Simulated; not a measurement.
# GeSiH5OClF: results and run times by method

GeSiH5OClF (SMILES F[SiH](Cl)[OH+][GeH3]) has 10 atoms, and is taken here with a charge of +1 and with spin multiplicity 3, which need not be its ground state. A run at the PBE0/def2-SVPD level (175 basis functions) took 29 s, on 2 threads of an Intel Xeon 6975P-C (Granite Rapids). Every run below took under a minute.

Neighbour distances include: Ge–O 2.01 Å, Si–Cl 2.01 Å, Si–F 1.59 Å, Si–O 1.76 Å. Single point, run with an electronic-structure code. Settings: def2-SVPD (175 functions); unrestricted. PBE0 took 29 s on 2 threads of an Intel Xeon 6975P-C (Granite Rapids). Result: energy −3003.07214 hartree.

Another geometry was used too. Neighbour distances include: Ge–O 2.07 Å, Si–Cl 1.95 Å, Si–F 1.61 Å, Si–O 1.73 Å. Single point, computed with an electronic-structure code. Settings: def2-SVP (121 functions); unrestricted; no search from other starts. r²SCAN-D4 took 3.3 s on 2 threads of an Intel Xeon 6975P-C (Granite Rapids). Result: energy −3003.62756 hartree.

The PBE0/def2-SVPD run was launched with `dft run input.yaml --threads 2 --pin off --max-ram 4350MiB --events-out events.jsonl --progress --plain --runs-dir runs`.

Times are wall-clock times, each measured once on a shared host, where other jobs can slow it. The times of the program are those of a development build of December 2026. Unless noted, its times include a search for a lower state from other starts. Results belong to these settings; their convergence is not shown here.
